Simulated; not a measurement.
# The cost of calculations on C4H2ClNO3

C4H2ClNO3 (SMILES O=Cc1nc(Cl)c(O)o1) has 11 atoms, and is taken here as neutral and with spin multiplicity 1. A run at the r²SCAN-D4/def2-SVP level (140 basis functions) finished in 1.6 s, on 4 threads of an Arm Neoverse V2. Every run below took under ten seconds.

Neighbour distances include: C–Cl 1.69 Å, C–O 1.20 to 1.37 Å, C–N 1.31 to 1.35 Å, C–C 1.39 to 1.45 Å. Single points, computed with an electronic-structure code. Each run used 4 threads of an Arm Neoverse V2.

| Method | Basis | Energy (hartree) | Wall time | Notes |
| --- | --- | --- | --- | --- |
| r²SCAN-D4 | def2-SVP (140 functions) | −893.49961 | 1.6 s | no search from other starts |
| HF | STO-3G (51 functions) | −880.56448 | 0.18 s |  |

No cost ratio is given, since the runs differ in settings.

The r²SCAN-D4/def2-SVP run was launched with `dft run input.yaml --threads 4 --pin off --max-ram 7830MiB --events-out events.jsonl --progress --plain --runs-dir runs`.

Times are wall-clock times, each measured once on a host shared with other jobs, which makes it rough. The times of the program are those of a development build of December 2026. Unless noted, its times include a search for a lower state from other starts. The results hold for the settings shown, and need not be converged.
